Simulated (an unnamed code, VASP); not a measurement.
The cost of calculations on ScTlH6

The system is a periodic cell of composition ScTlH6. A relaxation of cell and atoms at the r²SCAN+rVV10 level (8 atoms, 6×6×6 k mesh) took 2.3 h in VASP, with 1 MPI rank on an AMD EPYC (Zen 5).

Starting cell: 8 atoms, edges of 4.636, 4.643 and 5.377 Å, angles of 64.3°, 89.9° and 60.3°, 10.89 Å³ per atom. Relaxation of cell and atoms, run with VASP 6.6.1. Settings: plane waves to 600 eV with PAW (H, Sc_sv, Tl_d); a 6×6×6 k mesh; no spin polarisation. r²SCAN+rVV10 took 2.3 h with 1 MPI rank on an AMD EPYC (Zen 5). Result: relaxed volume 11.58 Å³/atom, gap 0.90 eV.

The time of r²SCAN+rVV10 includes a first step with PBE, which took 3.1 min.

Starting cell: 8 atoms, space group P1, edges of 4.584, 4.663 and 5.410 Å, angles of 64.7°, 90.2° and 59.8°, 10.85 Å³ per atom. Relaxation of cell and atoms, computed with the unnamed code. Further output: fields on a grid. Settings: plane waves to 420 eV with PAW; a 4×6×4 k mesh; no spin polarisation; PBEsol. Result: relaxed volume 12.32 Å³/atom, no gap.

Each step of the r²SCAN+rVV10 run was launched with:
    mpirun -np 1 vasp_std > vasp.out

Each time is the wall time of a single run on a host shared with other jobs, which makes it rough. Gaps are read on the k mesh, which can miss the band edges. Results belong to these settings; their convergence is not shown here.
